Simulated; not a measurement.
What PBE and CCSD(T) cost for CH4ClFHfOS

CH4ClFHfOS has 10 atoms, and is taken here as neutral and with spin multiplicity 1. A run at the CCSD(T)/def2-TZVPP level (289 basis functions) finished in 11 s, on one NVIDIA H100 GPU and 2 threads of an AMD EPYC 7R13 (Zen 3). Every run below took under a minute.

Neighbour distances include: Hf–Cl 2.35 Å, Hf–S 2.42 Å, Hf–F 1.90 Å, Hf–O 1.90 Å. Single points, run with an electronic-structure code. Settings: core potential. Hardware for each run: one NVIDIA H100 GPU and 2 threads of an AMD EPYC 7R13 (Zen 3).

Method     Basis                       Energy (hartree)  Correlation energy (hartree)  HOMO–LUMO gap (eV)  Dipole (D)  Wall time  Notes
PBE-D4     def2-TZVPP (289 functions)  −1121.84996       –                             3.84                3.39        3.4 s      also forces
r²SCAN-D4  def2-TZVPP (289 functions)  −1122.28037       –                             4.30                3.50        4.8 s      also forces
PBE0-D4    def2-TZVPP (289 functions)  −1121.88773       –                             5.88                –           4.1 s
ωB97M-V    def2-TZVPP (289 functions)  −1122.21831       –                             10.06               3.41        9.5 s      also forces
ωB97X-V    def2-TZVPP (289 functions)  −1122.18519       –                             10.35               –           6.0 s
B2PLYP     def2-TZVPP (289 functions)  −1121.91434       –                             –                   –           3.7 s      13 frozen orbitals
MP2        def2-QZVPP (512 functions)  −1120.95588       −1.49220                      –                   –           4.7 s      13 frozen orbitals
CCSD(T)    def2-TZVPP (289 functions)  −1120.87245       −1.44332                      –                   –           11 s       13 frozen orbitals

No ratio to PBE-D4/def2-TZVPP is drawn for the higher levels, because of different settings or a GPU on a shared host.

The CCSD(T)/def2-TZVPP run was launched with:
    dft run in.yaml --threads 2 --pin off --events-out ev --progress --plain --max-ram 22528MiB --backend cuda --devices 0, --max-vram 18GiB

Each time is the wall time of a single run on a shared host, where other jobs can slow it. Other jobs may have used the GPU too. The program was a development build of December 2026, and later builds may differ in speed. Unless noted, its times include a search for a lower state from other starts. Results belong to these settings; their convergence is not shown here.
